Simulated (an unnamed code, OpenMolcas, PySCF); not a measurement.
# What PBE and MP2 cost for PF3

PF3 has 4 atoms, and is taken here with a charge of +1 and with spin multiplicity 2.

Neighbour distances: P–F 1.60 Å. Single points, run with the unnamed code. Settings: STO-3G (24 functions); unrestricted. Hardware for each run: 1 thread of an AMD EPYC 9R45 (Zen 5).

| Method | Energy (hartree) | Correlation energy (hartree) | Wall time | Notes |
| --- | --- | --- | --- | --- |
| BLYP | −632.26811 | – | 0.94 s |  |
| PBE | −631.93250 | – | 0.98 s |  |
| r²SCAN | −632.29089 | – | 2.2 s |  |
| HF | −630.72363 | – | 0.24 s |  |
| HSE06 | −631.99063 | – | 1.1 s |  |
| PBE0 | −632.00579 | – | 0.82 s |  |
| ωB97M-V | −632.42027 | – | 11 s |  |
| B2PLYP | −631.89855 | – | 1.2 s | 8 frozen orbitals |
| MP2 | −630.82811 | −0.10448 | 0.24 s | 8 frozen orbitals |
| RPA@PBE | −630.95838 | −0.30854 | 1.5 s | 8 frozen orbitals |
| CCSD(T) | −630.86917 | −0.14554 | 0.38 s | 8 frozen orbitals |
| CCSDT | −630.87259 | −0.14896 | 1.3 s | 8 frozen orbitals |
| CCSDT(Q) | −630.87345 | −0.14982 | 1.9 s | 8 frozen orbitals |
| full CI | −630.87313 | – | 5.7 s | 8 frozen orbitals |

No ratio to PBE is drawn for the higher levels, because of different settings or searches for a lower state. CCSDT(Q) lies 4.28 millihartree below CCSD(T).

Another geometry was used too. Neighbour distances: P–F 1.50 Å. Single points, run with PySCF 2.14.0. Settings: unrestricted; density fitting.

| Method | Basis | Energy (hartree) | Correlation energy (hartree) | Notes |
| --- | --- | --- | --- | --- |
| PBE-D4 | def2-TZVPP (135 functions) | −640.30196 | – |  |
| r²SCAN-D4 | def2-TZVPP (135 functions) | −640.59495 | – |  |
| PBE0-D4 | def2-TZVPP (135 functions) | −640.32261 | – |  |
| B2PLYP | def2-TZVPP (135 functions) | −640.45946 | – | 8 frozen orbitals |
| MP2 | def2-QZVPP (241 functions) | −639.91016 | −0.93772 | 8 frozen orbitals |
| CCSD(T) | def2-SVP (60 functions) | −639.05834 | −0.66850 | 8 frozen orbitals |

Another geometry was used too. Neighbour distances: P–F 1.57 Å. Single points, computed with OpenMolcas 26.06. Settings: STO-3G (24 functions); unrestricted. Each one ran with 1 thread of an Arm Neoverse V1.

| Method | Energy (hartree) |
| --- | --- |
| PBE | −631.93000 |
| r²SCAN | −632.28988 |
| HF | −630.72909 |
| B3LYP | −632.34129 |

The MP2/def2-QZVPP run was launched with `python input.py`.

Times are wall-clock times, each measured once on a shared host, where other jobs can slow it. The times of the unnamed code are those of a development build of December 2026. Unless noted, its times include a search for a lower state from other starts. The results hold for the settings shown, and need not be converged.
